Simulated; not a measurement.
# CrS2: results and run times by method

CrS2 has 3 atoms, and is taken here as neutral and with spin multiplicity 1. A run at the PBE0-D4/def2-TZVPD level (140 basis functions) finished in 2.2 s, on 4 threads of an Intel Xeon 6975P-C (Granite Rapids), building on an earlier run. Every run below took under ten seconds.

Neighbour distances: Cr–S 2.07 Å. Single points, run with an electronic-structure code. Settings: def2-TZVPD (140 functions); no search from other starts; started from an earlier run. Each run used 4 threads of an Intel Xeon 6975P-C (Granite Rapids).

| Method | Energy (hartree) | HOMO–LUMO gap (eV) | Wall time |
| --- | --- | --- | --- |
| PBE-D4 | −1840.30486 | 0.04 | 1.3 s |
| r²SCAN-D4 | −1840.76851 | 0.66 | 2.5 s |
| PBE0-D4 | −1840.32607 | 3.12 | 2.2 s |

No ratio to PBE-D4 is drawn for r²SCAN-D4 or PBE0-D4, because of a start from an earlier run.

The PBE0-D4 run was launched with `dft run in.yaml --threads 4 --pin off --events-out ev --progress --plain --max-ram 3916MiB`.

Times are wall-clock times, each measured once on a host shared with other jobs, which makes it rough. The program was a development build of December 2026, and later builds may differ in speed. The results hold for the settings shown, and need not be converged.
